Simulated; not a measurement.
# How long does RPA@PBE take for Ru5?

Ru5 has 5 atoms, and is taken here with a charge of +1 and with spin multiplicity 2. A run at the RPA@PBE/def2-TZVP level (200 basis functions) took 22 s, on 4 threads of an Arm Neoverse V2, building on an earlier run. Every run below took under five minutes.

Neighbour distances: Ru–Ru 2.30 to 2.61 Å. Single points, computed with an electronic-structure code. Settings: def2-TZVP (200 functions); unrestricted; no search from other starts; core potential; started from an earlier run. Hardware for each run: 4 threads of an Arm Neoverse V2.

| Method | Energy (hartree) | Correlation energy (hartree) | Wall time | Notes |
| --- | --- | --- | --- | --- |
| PBE-D4 | −474.46592 | – | 18 s | also forces |
| B97M-V | −474.18848 | – | 2.4 min |  |
| r²SCAN-D4 | −474.46083 | – | 79 s |  |
| HF | −470.21041 | – | 48 s |  |
| PBE0-D4 | −474.12552 | – | 55 s |  |
| MP2 | −472.40654 | −2.19615 | 52 s | no frozen orbitals |
| RPA@PBE | −473.30184 | −3.67436 | 22 s | no frozen orbitals |

No ratio to PBE-D4 is drawn for the higher levels, since the runs differ in settings. ⟨S²⟩ of the unrestricted determinant reaches 7.33, against 0.75 for a pure spin state.

The RPA@PBE run was launched with `dft run in.yaml --threads 4 --pin off --events-out ev --progress --plain --max-ram 4787MiB`.

Times are wall-clock times, each measured once on a host shared with other jobs, which makes it rough. The times of the program are those of a development build of December 2026. Results belong to these settings; their convergence is not shown here.
